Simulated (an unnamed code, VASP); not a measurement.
The cost of calculations on TlAsF4

The system is a crystal of composition TlAsF4. A relaxation of cell and atoms at the r²SCAN+rVV10 level (6 atoms, 6×8×4 k mesh) took 4.6 min in the unnamed code, on 2 threads of an AMD EPYC 7R13 (Zen 3).

Starting cell: 6 atoms, space group P2/m, edges of 5.172, 3.376 and 7.113 Å, angles of 90°, 108.8° and 90°, 19.60 Å³ per atom. Relaxation of cell and atoms, computed with the unnamed code. Settings: plane waves to 500 eV with PAW; a 6×8×4 k mesh; no spin polarisation. r²SCAN+rVV10 took 4.6 min on 2 threads of an AMD EPYC 7R13 (Zen 3). Result: relaxed volume 16.75 Å³/atom, gap 2.33 eV.

The cell is the same as at the start above. Single point with forces, stress and fields on a grid, computed with VASP 6.6.1. Settings: plane waves to 600 eV with PAW (As, F, Tl_d); a 4×6×4 k mesh; no spin polarisation; PBEsol, with 1 MPI rank on an Intel Xeon 6975P-C (Granite Rapids). Result: gap 2.05 eV, pressure −0.1 GPa, largest force 0.041 eV/Å.

The r²SCAN+rVV10 run was launched with:
    dft run input.yaml --threads 2 --pin off --max-ram 20275MiB --backend cpu --events-out ev --progress --plain --runs-dir out

Each time is the wall time of a single run on a shared host, where other jobs can slow it. The unnamed code was a development build of December 2026, and later builds may differ in speed. Gaps are read on the k mesh, which can miss the band edges. The results hold for the settings shown, and need not be converged.
